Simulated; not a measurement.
# The cost of calculations on C6H7Br

C6H7Br (SMILES C=CC(C=C)=CBr) has 14 atoms, and is taken here as neutral and with spin multiplicity 1. A run at the r²SCAN-D4/def2-SVP level (151 basis functions) needed 2.1 s, on 2 threads of an Intel Xeon 6975P-C (Granite Rapids).

Neighbour distances: C–Br 1.89 Å, C–C 1.32 to 1.47 Å, C–H 1.08 Å. Single points, run with an electronic-structure code. Hardware for each run: 2 threads of an Intel Xeon 6975P-C (Granite Rapids).

| Method | Basis | Energy (hartree) | HOMO–LUMO gap (eV) | Wall time | Notes |
| --- | --- | --- | --- | --- | --- |
| r²SCAN-D4 | def2-SVP (151 functions) | −2806.30628 | 3.60 | 2.1 s | no search from other starts |
| HF | STO-3G (55 functions) | −2773.05222 | – | 0.30 s |  |

No ratio is drawn from the two times, since the runs differ in settings.

The r²SCAN-D4/def2-SVP run was launched with `dft run input.yaml --threads 2 --pin off --max-ram 5220MiB --events-out events.jsonl --progress --plain --runs-dir runs`.

Each time is the wall time of a single run on a shared host, where other jobs can slow it. The times of the program are those of a development build of December 2026. Unless noted, its times include a search for a lower state from other starts. Results belong to these settings; their convergence is not shown here.
